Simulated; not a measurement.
# The cost of calculations on Ni2O

Ni2O has 3 atoms, and is taken here as neutral and with spin multiplicity 1. A run at the MP2/def2-TZVP level (121 basis functions) needed 9.0 s, on 4 threads of an Arm Neoverse V2, building on an earlier run. Every run below took under ten seconds.

Neighbour distances: Ni–Ni 2.26 Å, Ni–O 1.72 Å. Single points, computed with an electronic-structure code. Settings: no search from other starts. Each run used 4 threads of an Arm Neoverse V2.

| Method | Basis | Energy (hartree) | Correlation energy (hartree) | HOMO–LUMO gap (eV) | Wall time | Notes |
| --- | --- | --- | --- | --- | --- | --- |
| PBE-D4 | def2-TZVP (121 functions) | −3091.36191 | – | – | 1.9 s | started from an earlier run |
| r²SCAN-D4 | def2-TZVP (121 functions) | −3091.81022 | – | 0.08 | 2.2 s | started from an earlier run |
| HF | 6-31G (63 functions) | −3087.82849 | – | 6.58 | 0.40 s |  |
| BHLYP-D4 | def2-TZVP (121 functions) | −3091.63064 | – | 4.66 | 3.8 s | started from an earlier run |
| r²SCAN0-D4 | def2-TZVP (121 functions) | −3091.63294 | – | 3.13 | 3.3 s | started from an earlier run |
| ωB97X-V | def2-TZVP (121 functions) | −3091.48343 | – | 7.18 | 9.5 s | started from an earlier run |
| B2PLYP | def2-TZVP (121 functions) | −3091.38284 | – | – | 2.5 s | 11 frozen orbitals; started from an earlier run |
| MP2 | def2-TZVP (121 functions) | −3089.83125 | −1.47833 | – | 9.0 s | 11 frozen orbitals; started from an earlier run |

No ratio to PBE-D4/def2-TZVP is drawn for the higher levels, because of a start from an earlier run.

The MP2/def2-TZVP run was launched with `dft run in.yaml --threads 4 --pin off --events-out ev --progress --plain --max-ram 3916MiB`.

Times are wall-clock times, each measured once on a shared host, where other jobs can slow it. The program was a development build of December 2026, and later builds may differ in speed. Results belong to these settings; their convergence is not shown here.
